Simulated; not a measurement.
# How long does HSE06 take for AgI?

The system is a crystal of composition AgI. A run at the HSE06 level (4 atoms, 4×4×4 k mesh) needed 2.4 min, on 2 threads of an Arm Neoverse V1. Every run below took under five minutes.

Cell: 4 atoms, space group P4/nmm, edges of 4.395, 4.395 and 6.431 Å, angles of 90°, 31.06 Å³ per atom. Single points with forces and stress, run with an electronic-structure code. Settings: no spin polarisation.

| Method | Basis | k mesh | Gap (eV) | Pressure (GPa) | Largest force (eV/Å) | Wall time | Hardware | Notes |
| --- | --- | --- | --- | --- | --- | --- | --- | --- |
| PBE | PAW, 420 eV | 6×6×4 | 1.34 | 1.8 | 0.055 | 9.3 s | 2 threads, Arm Neoverse V1 | also bands on a path |
| r²SCAN | PAW, 500 eV | 4×4×4 | 1.79 | 1.1 | 0.001 | 7.3 s | 4 threads, Arm Neoverse N1 |  |
| HSE06 | PAW, 420 eV | 4×4×4 | 2.38 | 1.5 | 0.099 | 2.4 min | 2 threads, Arm Neoverse V1 | also bands on a path |
| PBE0 | PAW, 420 eV | 4×4×4 | 3.05 | 1.4 | 0.098 | 2.5 min | 2 threads, Arm Neoverse V1 | also bands on a path |

No ratio to PBE is drawn for r²SCAN, HSE06 or PBE0, since the runs differ in hardware or settings.

Starting cell: 4 atoms, space group P4/nmm, edges of 4.393, 4.393 and 6.238 Å, angles of 90°, 30.09 Å³ per atom. Relaxations of cell and atoms, run with an electronic-structure code. Settings: a 6×6×4 k mesh; no spin polarisation. Each run used 2 threads of an AMD EPYC 7R43 (Zen 3).

| Method | Basis | Relaxed volume (Å³/atom) | Gap (eV) | Wall time |
| --- | --- | --- | --- | --- |
| PBE-D4 | PAW, 420 eV | 30.02 | 1.25 | 12 s |
| r²SCAN+rVV10 | PAW, 500 eV | 31.06 | 1.72 | 1.7 min |

No cost ratio is given, since the runs differ in settings.

The HSE06 run was launched with `dft run input.yaml --threads 2 --pin off --max-ram 2211MiB --backend cpu --events-out ev --progress --plain --runs-dir out`.

Each time is the wall time of a single run on a shared host, where other jobs can slow it. The times of the program are those of a development build of December 2026. Gaps are read on the k mesh, which can miss the band edges. Results belong to these settings; their convergence is not shown here.
